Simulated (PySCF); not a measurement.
# What BLYP and PBE0 cost for CeNHCl

CeNHCl has 4 atoms, and is taken here with a charge of +1 and with spin multiplicity 1. A run at the PBE0 level (67 basis functions) finished in 2.0 s in PySCF, on 2 threads of an Arm Neoverse V2, building on an earlier run. Every run below took under ten seconds.

Neighbour distances: Ce–Cl 2.47 Å, Ce–N 1.89 Å, Ce–H 2.91 Å, N–H 1.03 Å. Single points with forces, run with PySCF 2.14.0. Settings: Ce lcecp-2-SVP with ECP46, N def2-SVP, H def2-SVP, Cl def2-SVP (67 functions); density fitting; started from an earlier run. Hardware for each run: 2 threads of an Arm Neoverse V2.

| Method | Energy (hartree) | HOMO–LUMO gap (eV) | Wall time |
| --- | --- | --- | --- |
| BLYP | −553.70329 | 2.65 | 2.2 s |
| revPBE | −553.70317 | 2.88 | 2.4 s |
| PBE0 | −553.52324 | 4.86 | 2.0 s |
| TPSSh | −553.76385 | 3.85 | 2.9 s |

No ratio to BLYP is drawn for PBE0 or TPSSh, because of a start from an earlier run.

The PBE0 run was launched with `OMP_NUM_THREADS=2 python run.py`.

Each time is the wall time of a single run on a shared host, where other jobs can slow it. The results hold for the settings shown, and need not be converged.
